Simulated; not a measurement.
What PBE and CCSD(T) cost for BNH6O2

BNH6O2 has 10 atoms, and is taken here as neutral and with spin multiplicity 1. A run at the CCSD(T)/def2-TZVPP level (208 basis functions) finished in 39 s, on 4 threads of an Arm Neoverse V2. Every run below took under a minute.

Neighbour distances include: B–O 1.43 Å, B–N 1.71 Å, O–H 0.96 Å, N–H 1.01 to 1.02 Å. The geometry need not be a minimum. Single points, run with an electronic-structure code. Each one ran with 4 threads of an Arm Neoverse V2.

Method     Basis                       Energy (hartree)  Correlation energy (hartree)  HOMO–LUMO gap (eV)  Wall time  Notes
BLYP-D4    def2-TZVPP (208 functions)  −233.81493        –                             –                   1.1 s
PBE-D4     def2-TZVPP (208 functions)  −233.59825        –                             –                   0.95 s
B97M-V     def2-TZVPP (208 functions)  −233.82134        –                             –                   4.5 s
r²SCAN-D4  def2-TZVPP (208 functions)  −233.74690        –                             –                   1.9 s
HF         STO-3G (26 functions)       −229.34932        –                             –                   0.10 s
B3LYP-D4   def2-TZVPP (208 functions)  −233.88810        –                             –                   1.3 s
PBE0-D4    def2-TZVPP (208 functions)  −233.61058        –                             7.49                1.3 s
ωB97M-V    def2-TZVPP (208 functions)  −233.78168        –                             –                   3.5 s
B2PLYP     def2-TZVPP (208 functions)  −233.70183        –                             –                   2.2 s      4 frozen orbitals
MP2        def2-QZVPP (408 functions)  −233.46501        −0.89496                      –                   8.5 s      4 frozen orbitals
RPA@PBE    def2-TZVPP (208 functions)  −233.82596        −1.30999                      –                   3.0 s      4 frozen orbitals
CCSD(T)    def2-TZVPP (208 functions)  −233.44311        −0.88440                      –                   39 s       4 frozen orbitals

On like hardware and at like settings, B2PLYP/def2-TZVPP took about 2.1 times as long as BLYP-D4/def2-TZVPP, RPA@PBE/def2-TZVPP about 2.8 times and CCSD(T)/def2-TZVPP about 37 times. No ratio to BLYP-D4/def2-TZVPP is drawn for MP2/def2-QZVPP, since the runs differ in settings.

The CCSD(T)/def2-TZVPP run was launched with:
    dft run in.yaml --threads 4 --pin off --events-out ev --progress --plain --max-ram 9574MiB

Each time is the wall time of a single run on a shared host, where other jobs can slow it. The program was a development build of December 2026, and later builds may differ in speed. Unless noted, its times include a search for a lower state from other starts. Results belong to these settings; their convergence is not shown here.
